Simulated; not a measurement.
# CaO2 at 6 levels of theory: results, times and hardware

CaO2 has 3 atoms, and is taken here with a charge of −1 and with spin multiplicity 2. A run at the CCSD(T)/def2-TZVPPD level (116 basis functions) took 8.0 s, on 4 threads of an Arm Neoverse V1, building on an earlier run. Every run below took under ten seconds.

Neighbour distances: Ca–O 2.03 Å, O–O 1.49 Å. Single points, computed with an electronic-structure code. Settings: unrestricted; no search from other starts; started from an earlier run. Each run used 4 threads of an Arm Neoverse V1.
- PBE-D4 (def2-TZVPD, 116 functions; also forces): 1.4 s; energy −827.71527 hartree
- revPBE-D4 (def2-TZVPD, 116 functions): 1.2 s; energy −827.94064 hartree
- r²SCAN-D4 (def2-TZVPD, 116 functions): 3.2 s; energy −827.96760 hartree
- PBE0-D4 (def2-TZVPD, 116 functions): 2.0 s; energy −827.73410 hartree
- B2PLYP (def2-TZVPD, 116 functions; 7 frozen orbitals): 2.0 s; energy −827.82730 hartree
- CCSD(T) (def2-TZVPPD, 116 functions; 7 frozen orbitals): 8.0 s; energy −827.21600 hartree, correlation energy −0.74182 hartree

No ratio to PBE-D4/def2-TZVPD is drawn for the higher levels, since the runs differ in settings. The highest filled level lies above zero in at least one run, where the extra charge is then held only by the finite basis.

The CCSD(T)/def2-TZVPPD run was launched with `dft run in.yaml --threads 4 --pin off --events-out ev --progress --plain --max-ram 3916MiB`.

Each time is the wall time of a single run on a shared host, where other jobs can slow it. The program was a development build of December 2026, and later builds may differ in speed. Results belong to these settings; their convergence is not shown here.
